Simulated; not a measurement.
# How long does CCSDT(Q) take for Ga2F?

Ga2F has 3 atoms, and is taken here as neutral and with spin multiplicity 2. A run at the CCSDT(Q)/cc-pVDZ level (68 basis functions) took 63 s, on 1 thread of an Arm Neoverse V2. Every run below took under five minutes.

Neighbour distances: Ga–Ga 2.91 Å, Ga–F 2.00 to 2.09 Å. The geometry need not be a minimum. Single points, computed with an electronic-structure code. Each run used 1 thread of an Arm Neoverse V2.

| Method | Basis | Energy (hartree) | Correlation energy (hartree) | Dipole (D) | Wall time | Notes |
| --- | --- | --- | --- | --- | --- | --- |
| BLYP | cc-pVDZ (68 functions) | −3949.68885 | – | – | 5.5 s | unrestricted |
| PBE | cc-pVDZ (68 functions) | −3948.86581 | – | – | 5.5 s | unrestricted |
| B97M-V | cc-pVDZ (68 functions) | −3948.75471 | – | – | 26 s | unrestricted |
| r²SCAN | cc-pVDZ (68 functions) | −3949.46517 | – | 0.86 | 18 s | unrestricted; also forces |
| HF | cc-pVDZ (68 functions) | −3945.92592 | – | – | 5.5 s | unrestricted |
| B3LYP | cc-pVDZ (68 functions) | −3949.64247 | – | – | 7.5 s | unrestricted |
| PBE0 | cc-pVDZ (68 functions) | −3948.93418 | – | 0.99 | 5.5 s | unrestricted; also forces |
| ωB97M-V | cc-pVDZ (68 functions) | −3949.31088 | – | 0.99 | 21 s | unrestricted; also forces |
| B2PLYP | cc-pVDZ (68 functions) | −3948.63587 | – | – | 5.5 s | 29 frozen orbitals; unrestricted |
| MP2 | STO-3G (41 functions) | −3900.06936 | −0.06846 | – | 32 s | no frozen orbitals; unrestricted |
| RPA@PBE | cc-pVDZ (68 functions) | −3946.33321 | −0.46186 | – | 9.5 s | 29 frozen orbitals; unrestricted |
| SC-NEVPT2(5,5) | cc-pVDZ (68 functions) | −3946.20214 | – | – | 7.5 s | frozen core; restricted open-shell |
| CCSD(T) | cc-pVDZ (68 functions) | −3946.23125 | −0.30534 | – | 29 s | 29 frozen orbitals; unrestricted; also forces |
| CCSDT(Q) | cc-pVDZ (68 functions) | −3946.23297 | −0.30705 | – | 63 s | 29 frozen orbitals; unrestricted |

No ratio to PBE/cc-pVDZ is drawn for the higher levels, because of different settings or searches for a lower state. ⟨S²⟩ of the unrestricted determinant reaches 2.76, against 0.75 for a pure spin state. CCSDT(Q)/cc-pVDZ lies 1.72 millihartree below CCSD(T)/cc-pVDZ.

The CCSDT(Q)/cc-pVDZ run was launched with `dft run in.yaml --threads 1 --pin off --events-out ev --progress --plain --max-ram 2393MiB`.

Times are wall-clock times, each measured once on a host shared with other jobs, which makes it rough. The times of the program are those of a development build of December 2026. Unless noted, its times include a search for a lower state from other starts. Results belong to these settings; their convergence is not shown here.
